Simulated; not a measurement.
# Zn8Al15GeO31 at 2 levels of theory: results, times and hardware

The system is a supercell of composition Zn8Al15GeO31 with a charge of +1 per cell. A run at the r²SCAN level (55 atoms, 1×1×1 shifted k mesh) needed 3.3 s, on one NVIDIA GB300 GPU and 8 threads of an Arm Neoverse V2.

Cell: 55 atoms, edges of 8.091 Å, angles of 90°, 9.63 Å³ per atom. Single point with forces, populations and analysis of states, run with an electronic-structure code. Settings: plane waves to 500 eV with PAW; a 1×1×1 shifted k mesh; no spin polarisation; symmetry off. r²SCAN took 3.3 s on one NVIDIA GB300 GPU and 8 threads of an Arm Neoverse V2. Result: gap 3.80 eV, largest force 0.178 eV/Å.

Starting cell: 55 atoms, edges of 8.091 Å, angles of 90°, 9.63 Å³ per atom. Its atoms' positions may differ from those above. Relaxation of the atoms, run with an electronic-structure code. Further output: populations. Settings: plane waves to 420 eV with PAW; a 1×1×1 shifted k mesh; no spin polarisation; symmetry off. PBEsol took 5.1 s on one NVIDIA GB300 GPU and 8 threads of an Arm Neoverse V2. Result: gap 3.16 eV.

The r²SCAN run was launched with `dft run in.yaml --threads 8 --pin off --max-ram 118750MiB --runs-dir r --events-out ev --progress --plain --backend cuda --devices 0,`.

Each time is the wall time of a single run on a host shared with other jobs, which makes it rough. Other jobs may have used the GPU too. The program was a development build of December 2026, and later builds may differ in speed. Gaps lie between the cell's highest filled and lowest empty level on the k mesh. The 1×1×1 mesh is coarse, and a denser one would cost more. Results belong to these settings; their convergence is not shown here.
